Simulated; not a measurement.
# What PBE and CCSD(T) cost for TaOCl3

TaOCl3 has 5 atoms, and is taken here as neutral and with spin multiplicity 3, which need not be its ground state. A run at the CCSD(T)/def2-SVP level (100 basis functions) needed 55 s, on 2 threads of an Intel Xeon Platinum 8259CL (Cascade Lake). Every run below took under a minute.

Neighbour distances: Ta–Cl 2.30 Å, Ta–O 1.72 Å. Single points, computed with an electronic-structure code. Settings: def2-TZVP (182 functions); unrestricted; no search from other starts; core potential. Each run used 4 threads of an Arm Neoverse N1.

| Method | Energy (hartree) | Wall time | Notes |
| --- | --- | --- | --- |
| PBE-D4 | −1512.44516 | 17 s | started from an earlier run |
| r²SCAN-D4 | −1512.94625 | 47 s | started from an earlier run |
| PBE0-D4 | −1512.48763 | 44 s |  |

No ratio to PBE-D4 is drawn for r²SCAN-D4 or PBE0-D4, because of different settings or a start from an earlier run.

Another geometry was used too. Neighbour distances: Ta–Cl 2.31 to 2.49 Å, Ta–O 1.70 Å. Single points, run with an electronic-structure code. Settings: unrestricted; core potential. Hardware for each run: 2 threads of an Intel Xeon Platinum 8259CL (Cascade Lake).

| Method | Basis | Energy (hartree) | Correlation energy (hartree) | Wall time | Notes |
| --- | --- | --- | --- | --- | --- |
| MP2 | def2-TZVPP (213 functions) | −1511.16419 | −1.18661 | 31 s | 16 frozen orbitals |
| CCSD(T) | def2-SVP (100 functions) | −1510.28665 | −0.89833 | 55 s | 16 frozen orbitals |

No ratio is drawn from the two times, since the runs differ in settings.

The CCSD(T)/def2-SVP run was launched with `dft run input.yaml --threads 2 --pin off --max-ram 5220MiB --events-out events.jsonl --progress --plain --runs-dir runs`.

Each time is the wall time of a single run on a shared host, where other jobs can slow it. The program was a development build of December 2026, and later builds may differ in speed. Unless noted, its times include a search for a lower state from other starts. Results belong to these settings; their convergence is not shown here.
